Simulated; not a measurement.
# Timings for TiH: PBE and r²SCAN

The system is a crystal of composition TiH. A run at the r²SCAN level (4 atoms, 12×12×8 k mesh) took 24 s, on 1 thread of an Intel Xeon at 2.5 GHz (Skylake/Cascade Lake).

Cell: 4 atoms, space group P4/nmm, edges of 2.779, 2.779 and 4.832 Å, angles of 90°, 9.33 Å³ per atom. Single points with forces and stress, run with an electronic-structure code. Settings: a 12×12×8 k mesh; no spin polarisation. Each one ran with 1 thread of an Intel Xeon at 2.5 GHz (Skylake/Cascade Lake).

| Method | Basis | Gap (eV) | Pressure (GPa) | Largest force (eV/Å) | Wall time | Notes |
| --- | --- | --- | --- | --- | --- | --- |
| PBE | PAW, 420 eV | none | 0.0 | 0.001 | 68 s | also bands on a path, DOS, Bader charges, populations and fields on a grid |
| r²SCAN | PAW, 500 eV | none | −1.6 | 0.055 | 24 s |  |

No ratio is drawn from the two times, since the runs differ in settings.

The r²SCAN run was launched with `dft run input.yaml --threads 1 --pin off --max-ram 2560MiB --backend cpu --events-out ev --progress --plain --runs-dir out`.

Times are wall-clock times, each measured once on a host shared with other jobs, which makes it rough. The program was a development build of December 2026, and later builds may differ in speed. Results belong to these settings; their convergence is not shown here.
